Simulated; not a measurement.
# How long does CCSD(T) take for C2H3MgO?

C2H3MgO has 7 atoms, and is taken here with a charge of −1 and with spin multiplicity 1. A run at the CCSD(T)/def2-TZVPPD level (200 basis functions) finished in 1.8 min, on 2 threads of an Intel Xeon at 2.7 GHz.

Neighbour distances include: Mg–C 2.25 Å, C–O 1.38 Å, C–C 1.34 Å, O–H 0.97 Å. Single points, computed with an electronic-structure code. Settings: def2-TZVPPD (200 functions). Each run used 2 threads of an Intel Xeon at 2.7 GHz.
- PBE-D4: 3.8 s; energy −353.05507 hartree
- r²SCAN-D4: 4.4 s; energy −353.23789 hartree
- B3LYP-D4: 5.5 s; energy −353.39034 hartree
- PBE0-D4: 4.5 s; energy −353.07427 hartree, HOMO–LUMO gap 2.62 eV
- ωB97M-V: 13 s; energy −353.28185 hartree
- CCSD(T) (4 frozen orbitals): 1.8 min; energy −352.79631 hartree, correlation energy −0.83084 hartree

With matching settings and hardware, r²SCAN-D4 took about 1.2 times as long as PBE-D4, ωB97M-V about 3.4 times and CCSD(T) about 28 times. The highest filled level lies above zero in at least one run, where the extra charge is then held only by the finite basis.

The CCSD(T) run was launched with `dft run in.yaml --threads 2 --pin off --events-out ev --progress --plain --max-ram 4352MiB`.

Each time is the wall time of a single run on a host shared with other jobs, which makes it rough. The program was a development build of December 2026, and later builds may differ in speed. Unless noted, its times include a search for a lower state from other starts. Results belong to these settings; their convergence is not shown here.
